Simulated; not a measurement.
# How long does CCSD(T) take for CHBI?

CHBI has 4 atoms, and is taken here as neutral and with spin multiplicity 2. A run at the CCSD(T)/def2-TZVPP level (126 basis functions) took 44 s, on 2 threads of an Intel Xeon 6975P-C (Granite Rapids).

Neighbour distances: B–I 2.06 Å, B–C 1.40 Å, I–H 1.67 Å. Single points, run with an electronic-structure code. Settings: def2-TZVPP (126 functions); unrestricted; core potential. Each one ran with 2 threads of an Intel Xeon 6975P-C (Granite Rapids).

| Method | Energy (hartree) | Correlation energy (hartree) | Wall time | Notes |
| --- | --- | --- | --- | --- |
| PBE-D4 | −360.91985 | – | 2.5 s |  |
| r²SCAN-D4 | −361.09127 | – | 6.0 s |  |
| B3LYP-D4 | −361.11735 | – | 3.4 s |  |
| PBE0-D4 | −360.93951 | – | 3.7 s |  |
| ωB97M-V | −360.95782 | – | 15 s |  |
| CCSD(T) | −360.27911 | −0.73178 | 44 s | 6 frozen orbitals |

No ratio to PBE-D4 is drawn for the higher levels, because of different settings or searches for a lower state. ⟨S²⟩ of the unrestricted determinant reaches 1.88, against 0.75 for a pure spin state. The T1 diagnostic reaches 0.087, so coupled cluster is less dependable here than usual.

The CCSD(T) run was launched with `dft run in.yaml --threads 2 --pin off --events-out ev --progress --plain --max-ram 4352MiB`.

Times are wall-clock times, each measured once on a host shared with other jobs, which makes it rough. The program was a development build of December 2026, and later builds may differ in speed. Unless noted, its times include a search for a lower state from other starts. Results belong to these settings; their convergence is not shown here.
